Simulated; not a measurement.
# The cost of calculations on CH3AlGaO

CH3AlGaO has 7 atoms, and is taken here with a charge of +1 and with spin multiplicity 3, which need not be its ground state. A run at the PBE0/def2-TZVPD level (201 basis functions) took 2.7 min, on 2 threads of an Intel Xeon Platinum 8259CL (Cascade Lake). Every run below took under five minutes.

Neighbour distances: Ga–O 1.95 Å, Al–O 1.64 Å, Al–C 1.93 Å, C–H 1.10 Å. Single point, run with an electronic-structure code. Settings: def2-TZVPD (201 functions); unrestricted. PBE0 took 2.7 min on 2 threads of an Intel Xeon Platinum 8259CL (Cascade Lake). Result: energy −2281.66890 hartree.

Another geometry was used too. Neighbour distances: Ga–O 2.01 Å, Al–O 1.62 Å, Al–C 1.96 Å, C–H 1.10 Å. Single point, run with an electronic-structure code. Settings: def2-SVP (93 functions); unrestricted; no search from other starts. r²SCAN-D4 took 21 s on 2 threads of an Intel Xeon Platinum 8259CL (Cascade Lake). Result: energy −2281.59877 hartree.

The PBE0/def2-TZVPD run was launched with `dft run input.yaml --threads 2 --pin off --max-ram 4350MiB --events-out events.jsonl --progress --plain --runs-dir runs`.

Each time is the wall time of a single run on a shared host, where other jobs can slow it. The program was a development build of December 2026, and later builds may differ in speed. Unless noted, its times include a search for a lower state from other starts. Results belong to these settings; their convergence is not shown here.
